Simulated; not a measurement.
The cost of calculations on MgBNH4

MgBNH4 has 7 atoms, and is taken here as neutral and with spin multiplicity 1. A run at the B3LYP-D4/def2-TZVPP level (150 basis functions) finished in 1.7 s, on 2 threads of an Intel Xeon Platinum 8488C (Sapphire Rapids).

Neighbour distances include: Mg–N 1.84 Å, Mg–B 2.31 Å, Mg–H 2.14 Å, N–H 1.02 Å. Single points, computed with an electronic-structure code. Settings: def2-TZVPP (150 functions). Each run used 2 threads of an Intel Xeon Platinum 8488C (Sapphire Rapids).

Method     Energy (hartree)  HOMO–LUMO gap (eV)  Wall time
PBE-D4     −281.75133        –                   2.5 s
r²SCAN-D4  −281.90352        –                   3.3 s
B3LYP-D4   −282.01582        –                   1.7 s
PBE0-D4    −281.75873        1.56                1.6 s
ωB97M-V    −281.89877        –                   9.5 s

On like hardware and at like settings, r²SCAN-D4 took about 1.3 times as long as PBE-D4, and ωB97M-V about 3.8 times.

The B3LYP-D4 run was launched with:
    dft run in.yaml --threads 2 --pin off --events-out ev --progress --plain --max-ram 4352MiB

Times are wall-clock times, each measured once on a host shared with other jobs, which makes it rough. The times of the program are those of a development build of December 2026. Unless noted, its times include a search for a lower state from other starts. The results hold for the settings shown, and need not be converged.
